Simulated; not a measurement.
# C2H3MgSi at 2 levels of theory: results, times and hardware

C2H3MgSi has 7 atoms, and is taken here as neutral and with spin multiplicity 2. A run at the r²SCAN-D4/def2-SVP level (79 basis functions) finished in 6.0 s, on 1 thread of an Arm Neoverse V1. Every run below took under ten seconds.

Neighbour distances: Si–C 1.88 to 1.91 Å, Mg–C 2.13 Å, C–C 1.33 Å, C–H 1.08 Å. No bond of normal length joins C2HMgSi, H and H, which come within 0.88 Å. Single points, computed with an electronic-structure code. Settings: unrestricted. Hardware for each run: 1 thread of an Arm Neoverse V1.
- r²SCAN-D4 (def2-SVP, 79 functions; no search from other starts): 6.0 s; energy −567.08574 hartree
- HF (STO-3G, 31 functions): 0.81 s; energy −558.97376 hartree

No cost ratio is given, since the runs differ in settings.

The r²SCAN-D4/def2-SVP run was launched with `dft run input.yaml --threads 1 --pin off --max-ram 2610MiB --events-out events.jsonl --progress --plain --runs-dir runs`.

Times are wall-clock times, each measured once on a host shared with other jobs, which makes it rough. The times of the program are those of a development build of December 2026. Unless noted, its times include a search for a lower state from other starts. Results belong to these settings; their convergence is not shown here.
